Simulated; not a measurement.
# C2H9NSi2 at 2 levels of theory: results, times and hardware

C2H9NSi2 (SMILES [SiH3]C1NC[SiH2]1) has 14 atoms, and is taken here as neutral and with spin multiplicity 1. A geometry optimisation at the PBE0-D4/def2-SVP level (123 basis functions) needed 3.3 min, on 1 thread of an Intel Xeon at 2.5 GHz (Skylake/Cascade Lake).

Neighbour distances at the start include: Si–C 1.89 to 1.92 Å, C–N 1.48 to 1.49 Å, Si–H 1.50 to 1.51 Å, N–H 1.03 Å. Geometry optimisations, computed with an electronic-structure code. Settings: def2-SVP (123 functions). Each one ran with 1 thread of an Intel Xeon at 2.5 GHz (Skylake/Cascade Lake).

| Method | Energy (hartree) | Dipole (D) | Wall time |
| --- | --- | --- | --- |
| PBE-D4 | −714.55761 | 1.66 | 59 s |
| PBE0-D4 | −714.63747 | 1.70 | 3.3 min |

No cost ratio is given, because of possibly different numbers of steps.

The PBE0-D4 run was launched with `dft run input.yaml --threads 1 --pin off --max-ram 2560MiB --backend cpu --events-out ev --progress --plain --runs-dir out`.

Each time is the wall time of a single run on a host shared with other jobs, which makes it rough. The times of the program are those of a development build of December 2026. Unless noted, its times include a search for a lower state from other starts. The results hold for the settings shown, and need not be converged.
